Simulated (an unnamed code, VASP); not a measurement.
# Ag10 at 2 levels of theory: results, times and hardware

The system is a slab of composition Ag10. A relaxation of the atoms at the r²SCAN level (10 atoms, 12×9×1 k mesh) needed 13 min in the unnamed code, on 2 threads of an Intel Xeon at 2.5 GHz (Skylake/Cascade Lake).

Starting cell: 10 atoms, edges of 2.902, 4.104 and 28.059 Å, angles of 90°. Relaxation of the atoms, run with the unnamed code. Further output: fields on a grid. Settings: plane waves to 500 eV with PAW; a 12×9×1 k mesh; no spin polarisation. r²SCAN took 13 min on 2 threads of an Intel Xeon at 2.5 GHz (Skylake/Cascade Lake). Result: no gap.

Another structure of this composition, at the start: 10 atoms, edges of 2.931, 4.146 and 28.192 Å, angles of 90°. Relaxation of the atoms, computed with VASP 6.6.1. Settings: plane waves to 520 eV with PAW (Ag); a 13×9×1 k mesh; no spin polarisation; PBE, with 4 MPI ranks on an Intel Xeon Platinum 8488C (Sapphire Rapids). Result: no gap.

The r²SCAN run was launched with `dft run input.yaml --threads 2 --pin off --max-ram 5120MiB --backend cpu --events-out ev --progress --plain --runs-dir out`.

Each time is the wall time of a single run on a shared host, where other jobs can slow it. The unnamed code was a development build of December 2026, and later builds may differ in speed. The results hold for the settings shown, and need not be converged.
